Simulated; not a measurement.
Cd5 at 9 levels of theory: results, times and hardware

Cd5 has 5 atoms, and is taken here with a charge of +1 and with spin multiplicity 2. A run at the RPA@PBE/def2-TZVP level (200 basis functions) took 14 s, on 4 threads of an Arm Neoverse V2, building on an earlier run. Every run below took under a minute.

Neighbour distances: Cd–Cd 3.12 to 3.60 Å. Single points, run with an electronic-structure code. Settings: unrestricted; no search from other starts. Each run used 4 threads of an Arm Neoverse V2.

Method   Basis                      Energy (hartree)  Correlation energy (hartree)  Wall time  Notes
BLYP     def2-TZVP (200 functions)  −838.53291        –                             5.5 s      core potential; started from an earlier run
PBE      def2-TZVP (200 functions)  −838.73700        –                             6.5 s      core potential; started from an earlier run; also forces
r²SCAN   def2-TZVP (200 functions)  −838.98380        –                             15 s       core potential; started from an earlier run
HF       STO-3G (135 functions)     −27057.82640      –                             11 s
PBE0     def2-TZVP (200 functions)  −838.66868        –                             13 s       core potential; started from an earlier run
r²SCANh  def2-TZVP (200 functions)  −838.90513        –                             19 s       core potential; started from an earlier run
ωB97M-V  def2-TZVP (200 functions)  −838.36671        –                             35 s       core potential; started from an earlier run
MP2      def2-TZVP (200 functions)  −836.70028        −2.50553                      9.5 s      no frozen orbitals; core potential; started from an earlier run
RPA@PBE  def2-TZVP (200 functions)  −837.33305        −3.22786                      14 s       no frozen orbitals; core potential; started from an earlier run

No ratio to PBE/def2-TZVP is drawn for the higher levels, since the runs differ in settings. ⟨S²⟩ of the unrestricted determinant reaches 1.01, against 0.75 for a pure spin state.

The RPA@PBE/def2-TZVP run was launched with:
    dft run in.yaml --threads 4 --pin off --events-out ev --progress --plain --max-ram 4787MiB

Each time is the wall time of a single run on a host shared with other jobs, which makes it rough. The program was a development build of December 2026, and later builds may differ in speed. The results hold for the settings shown, and need not be converged.
